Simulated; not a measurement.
# How long does r²SCAN take for PbSb3?

The system is a crystal of composition PbSb3. A run at the r²SCAN level (4 atoms, 4×4×4 k mesh) took 3.3 s, on 1 thread of a virtual AMD Turin (Zen 5). Every run below took under ten seconds.

Cell: 4 atoms, space group Pm-3m, edges of 4.860 Å, angles of 90°, 28.70 Å³ per atom. Single points with forces and stress, computed with an electronic-structure code. Settings: a 4×4×4 k mesh; no spin polarisation.
- PBE (plane waves to 420 eV with PAW): 3.0 s on 1 thread of an Arm Neoverse V1; no gap, pressure 1.2 GPa
- r²SCAN (plane waves to 500 eV with PAW): 3.3 s on 1 thread of a virtual AMD Turin (Zen 5); no gap, pressure 0.7 GPa

No ratio is drawn from the two times, since the runs differ in hardware and settings.

The r²SCAN run was launched with `dft run input.yaml --threads 1 --pin off --max-ram 3072MiB --backend cpu --events-out ev --progress --plain --runs-dir out`.

Each time is the wall time of a single run on a host shared with other jobs, which makes it rough. The times of the program are those of a development build of December 2026. The results hold for the settings shown, and need not be converged.
